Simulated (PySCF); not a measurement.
# CH3F2O at 9 levels of theory: results, times and hardware

CH3F2O has 7 atoms, and is taken here as neutral and with spin multiplicity 2. A run at the CCSD(T)/def2-TZVPP level (166 basis functions) finished in 13 min in PySCF, on 2 threads of an AMD EPYC 9R45 (Zen 5).

Neighbour distances: C–F 1.34 Å, O–H 0.97 Å, C–H 1.10 to 1.16 Å. No bond of normal length joins CH2F2 and HO, which come within 1.44 Å. The geometry comes from a search for a transition state. Single points, run with PySCF 2.14.0. Settings: def2-TZVPP (166 functions); unrestricted; density fitting. Each one ran with 2 threads of an AMD EPYC 9R45 (Zen 5).

| Method | Energy (hartree) | Correlation energy (hartree) | Dipole (D) | Wall time | Notes |
| --- | --- | --- | --- | --- | --- |
| PBE-D4 | −314.55066 | – | 1.29 | 6.6 s |  |
| SVWN5 | −312.69358 | – | 1.48 | 4.2 s |  |
| r²SCAN-D4 | −314.72268 | – | 1.08 | 14 s |  |
| B3LYP-D4 | −314.87057 | – | 0.98 | 6.3 s |  |
| PBE0-D4 | −314.54488 | – | 0.95 | 42 s |  |
| ωB97M-V | −314.76148 | – | 0.92 | 36 s |  |
| B2PLYP | −314.66634 | – | – | 33 s | 4 frozen orbitals |
| MP2 | −314.28873 | −0.88306 | – | 8.4 s | 4 frozen orbitals |
| CCSD(T) | −314.34435 | −0.93867 | – | 13 min | 4 frozen orbitals |

With matching settings and hardware, B2PLYP took about 5.0 times as long as PBE-D4, MP2 about 1.3 times and CCSD(T) about 120 times. MP2 gives 94 % of the correlation energy of CCSD(T).

The CCSD(T) run was launched with `python input.py`.

Each time is the wall time of a single run on a shared host, where other jobs can slow it. Results belong to these settings; their convergence is not shown here.
